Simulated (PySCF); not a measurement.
# What ωB97X-D and PBE0 cost for CH9B3F2N2O

CH9B3F2N2O (SMILES B[NH+]1[BH-](F)[NH+](C)[B-]1(O)F) has 18 atoms, and is taken here as neutral and with spin multiplicity 1. An NMR calculation at the PBE0/pcSseg-1 level (198 basis functions) needed 35 s in PySCF, on 1 thread of an AMD EPYC 9R14 (Zen 4). Every run below took under a minute.

Neighbour distances include: B–F 1.36 to 1.38 Å, C–N 1.47 Å, B–O 1.38 Å, B–N 1.43 to 1.71 Å. NMR calculations with field gradients, run with PySCF 2.14.0 (with in-house routines). Settings: pcSseg-1 (198 functions); density fitting. Each one ran with 1 thread of an AMD EPYC 9R14 (Zen 4).
- PBE0: 35 s; mean C shielding 158.1 ppm, mean H shielding 27.99 ppm, HOMO–LUMO gap 7.39 eV
- ωB97X-D: 42 s; mean C shielding 157.5 ppm, mean H shielding 28.20 ppm, HOMO–LUMO gap 11.27 eV

No cost ratio is given, since the runs differ in settings.

Times are wall-clock times, each measured once on a host shared with other jobs, which makes it rough. Results belong to these settings; their convergence is not shown here.
